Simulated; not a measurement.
# Timings for Li5Te3: PBE, CCSD(T) and more

Li5Te3 has 8 atoms, and is taken here as neutral and with spin multiplicity 2. A run at the CCSD(T)/def2-SVP level (123 basis functions) took 4.0 min, on 4 threads of an Arm Neoverse V1, building on an earlier run. Every run below took under five minutes.

Neighbour distances: Li–Te 2.57 to 2.71 Å, Li–Li 2.88 to 2.90 Å. Single points, run with an electronic-structure code. Settings: unrestricted; no search from other starts; core potential; started from an earlier run. Each run used 4 threads of an Arm Neoverse V1.

| Method | Basis | Energy (hartree) | Correlation energy (hartree) | Dipole (D) | Wall time | Notes |
| --- | --- | --- | --- | --- | --- | --- |
| BLYP-D4 | def2-TZVP (220 functions) | −841.86676 | – | – | 8.5 s |  |
| PBE-D4 | def2-TZVP (220 functions) | −841.89553 | – | 4.84 | 9.0 s | also forces |
| r²SCAN-D4 | def2-TZVP (220 functions) | −842.32351 | – | – | 19 s |  |
| HF | def2-TZVP (220 functions) | −838.61065 | – | – | 23 s |  |
| HSE06-D4 | def2-TZVP (220 functions) | −841.96408 | – | – | 17 s |  |
| PBE0-D4 | def2-TZVP (220 functions) | −841.97265 | – | – | 19 s |  |
| MP2 | def2-TZVP (220 functions) | −840.18008 | −1.56939 | – | 18 s | 12 frozen orbitals |
| CCSD(T) | def2-SVP (123 functions) | −838.99686 | −0.43656 | – | 4.0 min | 12 frozen orbitals |

No ratio to PBE-D4/def2-TZVP is drawn for the higher levels, since the runs differ in settings.

The CCSD(T)/def2-SVP run was launched with `dft run in.yaml --threads 4 --pin off --events-out ev --progress --plain --max-ram 4787MiB`.

Times are wall-clock times, each measured once on a host shared with other jobs, which makes it rough. The program was a development build of December 2026, and later builds may differ in speed. Results belong to these settings; their convergence is not shown here.
